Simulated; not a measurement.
# Timings for C5H5F: PBE, CCSD(T) and more

C5H5F (SMILES FC1=CC=CC1) has 11 atoms, and is taken here as neutral and with spin multiplicity 1. A run at the CCSD(T)/def2-TZVPP level (256 basis functions) took 72 s, on 4 threads of an Intel Xeon Platinum 8488C (Sapphire Rapids).

Neighbour distances: C–F 1.33 Å, C–C 1.34 to 1.50 Å, C–H 1.08 to 1.10 Å. Single points, computed with an electronic-structure code. Each one ran with 4 threads of an Intel Xeon Platinum 8488C (Sapphire Rapids).

| Method | Basis | Energy (hartree) | Correlation energy (hartree) | HOMO–LUMO gap (eV) | Dipole (D) | Wall time | Notes |
| --- | --- | --- | --- | --- | --- | --- | --- |
| PBE-D4 | def2-TZVPP (256 functions) | −293.11431 | – | 3.74 | 1.02 | 1.4 s | also forces |
| r²SCAN-D4 | def2-TZVPP (256 functions) | −293.29844 | – | 4.06 | 1.08 | 2.1 s | also forces |
| B3LYP-D4 | def2-TZVPP (256 functions) | −293.47185 | – | 5.31 | 1.16 | 2.4 s | also forces |
| PBE0-D4 | def2-TZVPP (256 functions) | −293.13234 | – | 5.75 | – | 1.4 s |  |
| ωB97X-V | def2-TZVPP (256 functions) | −293.36490 | – | 10.21 | – | 3.5 s |  |
| B2PLYP | def2-TZVPP (256 functions) | −293.22490 | – | – | – | 3.4 s | 6 frozen orbitals |
| MP2 | def2-QZVPP (492 functions) | −292.88429 | −1.11446 | – | – | 15 s | 6 frozen orbitals |
| CCSD(T) | def2-TZVPP (256 functions) | −292.87331 | −1.11599 | – | – | 72 s | 6 frozen orbitals |

On like hardware and at like settings, r²SCAN-D4/def2-TZVPP took about 1.6 times as long as PBE-D4/def2-TZVPP, and B3LYP-D4/def2-TZVPP about 1.8 times. No ratio to PBE-D4/def2-TZVPP is drawn for the other higher levels, since the runs differ in settings.

The CCSD(T)/def2-TZVPP run was launched with `dft run in.yaml --threads 4 --pin off --events-out ev --progress --plain --max-ram 10444MiB`.

Times are wall-clock times, each measured once on a shared host, where other jobs can slow it. The program was a development build of December 2026, and later builds may differ in speed. Unless noted, its times include a search for a lower state from other starts. Results belong to these settings; their convergence is not shown here.
